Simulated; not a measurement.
# What PBE and HSE06 cost for InAlN2

The system is a crystal of composition InAlN2. A run at the HSE06 level (8 atoms, 4×4×4 k mesh) needed 39 s, on 4 threads of an Intel Xeon 6975P-C (Granite Rapids). Every run below took under five minutes.

Cell: 8 atoms, space group I-42d, edges of 5.671 Å, angles of 131°, 131° and 71.9°, 12.72 Å³ per atom. Single points with forces, stress and bands on a path, run with an electronic-structure code. Settings: no spin polarisation.

| Method | Basis | k mesh | Gap (eV) | Pressure (GPa) | Largest force (eV/Å) | Wall time | Hardware |
| --- | --- | --- | --- | --- | --- | --- | --- |
| PBE | PAW, 420 eV | 8×8×8 | 1.41 | 4.2 | 0.046 | 4.4 s | 4 threads, Intel Xeon 6975P-C (Granite Rapids) |
| r²SCAN | PAW, 500 eV | 8×8×8 | 1.81 | 0.0 | 0.001 | 5.6 s | 4 threads, Intel Xeon 6975P-C (Granite Rapids) |
| HSE06 | PAW, 420 eV | 4×4×4 | 2.54 | −1.1 | 0.148 | 39 s | 4 threads, Intel Xeon 6975P-C (Granite Rapids) |
| PBE0 | PAW, 420 eV | 4×4×4 | 3.22 | −1.2 | 0.153 | 41 s | 4 threads, Intel Xeon 6975P-C (Granite Rapids) |
| PBE0 | PAW, 420 eV | 4×4×4 | 3.22 | −1.2 | 0.153 | 61 s | 1 × NVIDIA H100 + 2 threads, AMD EPYC 7R13 (Zen 3) |

No ratio to PBE is drawn for the higher levels, since the runs differ in hardware or settings.

Starting cell: 8 atoms, space group I-42d, edges of 5.725 Å, angles of 131°, 131° and 71.8°, 13.06 Å³ per atom. Relaxations of cell and atoms, computed with an electronic-structure code. Settings: an 8×8×8 k mesh; no spin polarisation. Each run used 2 threads of an Intel Xeon at 2.5 GHz (Skylake/Cascade Lake).

| Method | Basis | Relaxed volume (Å³/atom) | Gap (eV) | Wall time |
| --- | --- | --- | --- | --- |
| PBE | PAW, 420 eV | 13.05 | 1.30 | 75 s |
| r²SCAN | PAW, 500 eV | 12.72 | 1.81 | 2.7 min |

No cost ratio is given, since the runs differ in settings.

The HSE06 run was launched with `dft run input.yaml --threads 4 --pin off --max-ram 5529MiB --backend cpu --events-out ev --progress --plain --runs-dir out`.

Times are wall-clock times, each measured once on a shared host, where other jobs can slow it. Other jobs may have used the GPU too. The program was a development build of December 2026, and later builds may differ in speed. Gaps are read on the k mesh, which can miss the band edges. Results belong to these settings; their convergence is not shown here.
